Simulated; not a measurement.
# CaSiH4O: results and run times by method

CaSiH4O has 7 atoms, and is taken here as neutral and with spin multiplicity 1. A run at the r²SCAN-D4/def2-SVP level (76 basis functions) needed 1.7 s, on 2 threads of an Arm Neoverse V1.

Neighbour distances: Ca–Si 2.77 Å, Ca–O 2.39 Å, Si–O 1.50 Å, Ca–H 1.81 to 1.82 Å. No bond of normal length joins CaSiH2O, H and H, which come within 0.82 Å. Single points, computed with an electronic-structure code. Each run used 2 threads of an Arm Neoverse V1.

| Method | Basis | Energy (hartree) | Wall time | Notes |
| --- | --- | --- | --- | --- |
| r²SCAN-D4 | def2-SVP (76 functions) | −1044.25828 | 1.7 s | no search from other starts |
| HF | STO-3G (31 functions) | −1031.53333 | 0.12 s |  |

No ratio is drawn from the two times, since the runs differ in settings.

The r²SCAN-D4/def2-SVP run was launched with `dft run input.yaml --threads 2 --pin off --max-ram 4350MiB --events-out events.jsonl --progress --plain --runs-dir runs`.

Each time is the wall time of a single run on a host shared with other jobs, which makes it rough. The times of the program are those of a development build of December 2026. Unless noted, its times include a search for a lower state from other starts. Results belong to these settings; their convergence is not shown here.
